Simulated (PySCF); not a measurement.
# C5H14Ge2O at 2 levels of theory: results, times and hardware

C5H14Ge2O (SMILES C=[C]1[GeH2][GeH2][C]1(C)C.O) has 22 atoms, and is taken here as neutral and with spin multiplicity 1. An NMR calculation at the PBE0/pcSseg-1 level (254 basis functions) needed 2.2 min in PySCF, on 1 thread of an Arm Neoverse V2. Every run below took under five minutes.

Neighbour distances include: Ge–Ge 2.40 Å, Ge–C 1.98 to 2.04 Å, C–C 1.32 to 1.53 Å, Ge–H 1.52 to 1.53 Å. No bond of normal length joins C5H12Ge2 and H2O, which come within 2.45 Å. NMR calculation with field gradients, computed with PySCF 2.14.0 (with in-house routines). Settings: pcSseg-1 (254 functions); density fitting. PBE0 took 2.2 min on 1 thread of an Arm Neoverse V2. Result: mean C shielding 102.8 ppm, mean H shielding 28.61 ppm, HOMO–LUMO gap 6.82 eV.

The geometry is the same as above. TDDFT calculation with polarisability, run with PySCF 2.14.0 (with in-house routines). Settings: pcseg-1 (208 functions); density fitting. KT2 (1 singlet and 4 triplets) took 1.9 min on 1 thread of an Arm Neoverse V2. Result: lowest singlet excitation 4.97 eV, HOMO–LUMO gap 4.88 eV.

Each time is the wall time of a single run on a host shared with other jobs, which makes it rough. Results belong to these settings; their convergence is not shown here.
